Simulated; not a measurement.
# ZrN2H6O2: results and run times by method

ZrN2H6O2 has 11 atoms, and is taken here with a charge of +1 and with spin multiplicity 2. A run at the PBE0/def2-TZVPD level (248 basis functions) took 19 s, on 2 threads of an Arm Neoverse V2. Every run below took under a minute.

Neighbour distances: Zr–O 1.93 Å, Zr–N 2.05 Å, O–H 0.96 Å, N–H 1.02 Å. Single point, computed with an electronic-structure code. Settings: def2-TZVPD (248 functions); unrestricted; core potential. PBE0 took 19 s on 2 threads of an Arm Neoverse V2. Result: energy −310.33002 hartree.

Another geometry was used too. Neighbour distances: Zr–O 1.94 Å, Zr–N 2.04 to 2.05 Å, O–H 0.95 Å, N–H 1.01 Å. Single point with forces, run with an electronic-structure code. Settings: def2-SVPD (168 functions); unrestricted; core potential. r²SCAN took 22 s on 4 threads of an Arm Neoverse V1. Result: energy −310.22510 hartree.

The PBE0/def2-TZVPD run was launched with `dft run input.yaml --threads 2 --pin off --max-ram 5220MiB --events-out events.jsonl --progress --plain --runs-dir runs`.

Times are wall-clock times, each measured once on a shared host, where other jobs can slow it. The program was a development build of December 2026, and later builds may differ in speed. Unless noted, its times include a search for a lower state from other starts. Results belong to these settings; their convergence is not shown here.
